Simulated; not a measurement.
C3H4NO: results and run times by method

C3H4NO (SMILES C=CC#N.[OH-]) has 9 atoms, and is taken here with a charge of −1 and with spin multiplicity 1. A run at the CCSD(T)/def2-TZVPPD level (256 basis functions) needed 2.8 min, on 4 threads of an Arm Neoverse V1. Every run below took under five minutes.

Neighbour distances: C–N 1.16 Å, C–C 1.34 to 1.42 Å, O–H 0.96 Å, C–H 1.09 to 1.18 Å. No bond of normal length joins HO and C3H3N, which come within 1.53 Å. Single points, computed with an electronic-structure code. Hardware for each run: 4 threads of an Arm Neoverse V1.

Method     Basis                        Energy (hartree)  Correlation energy (hartree)  HOMO–LUMO gap (eV)  Wall time  Notes
BLYP-D4    def2-TZVPPD (256 functions)  −246.72522        –                             –                   2.1 s
PBE-D4     def2-TZVPPD (256 functions)  −246.48538        –                             –                   2.0 s
B97M-V     def2-TZVPPD (256 functions)  −246.73557        –                             –                   7.5 s
r²SCAN-D4  def2-TZVPPD (256 functions)  −246.62890        –                             –                   3.7 s
HF         STO-3G (29 functions)        −241.77753        –                             –                   0.10 s
HSE06-D4   def2-TZVPPD (256 functions)  −246.46633        –                             –                   2.5 s
PBE0-D4    def2-TZVPPD (256 functions)  −246.47941        –                             3.77                2.5 s
ωB97M-V    def2-TZVPPD (256 functions)  −246.67772        –                             –                   7.0 s
B2PLYP     def2-TZVPPD (256 functions)  −246.58202        –                             –                   6.0 s      5 frozen orbitals
MP2        def2-QZVPPD (450 functions)  −246.29291        −1.00372                      –                   23 s       5 frozen orbitals
CCSD(T)    def2-TZVPPD (256 functions)  −246.28240        −1.00277                      –                   2.8 min    5 frozen orbitals

With matching settings and hardware, ωB97M-V/def2-TZVPPD took about 3.4 times as long as PBE-D4/def2-TZVPPD, B2PLYP/def2-TZVPPD about 2.9 times and CCSD(T)/def2-TZVPPD about 81 times. No ratio to PBE-D4/def2-TZVPPD is drawn for MP2/def2-QZVPPD, since the runs differ in settings.

The CCSD(T)/def2-TZVPPD run was launched with:
    dft run in.yaml --threads 4 --pin off --events-out ev --progress --plain --max-ram 9574MiB

Each time is the wall time of a single run on a shared host, where other jobs can slow it. The program was a development build of December 2026, and later builds may differ in speed. Unless noted, its times include a search for a lower state from other starts. Results belong to these settings; their convergence is not shown here.
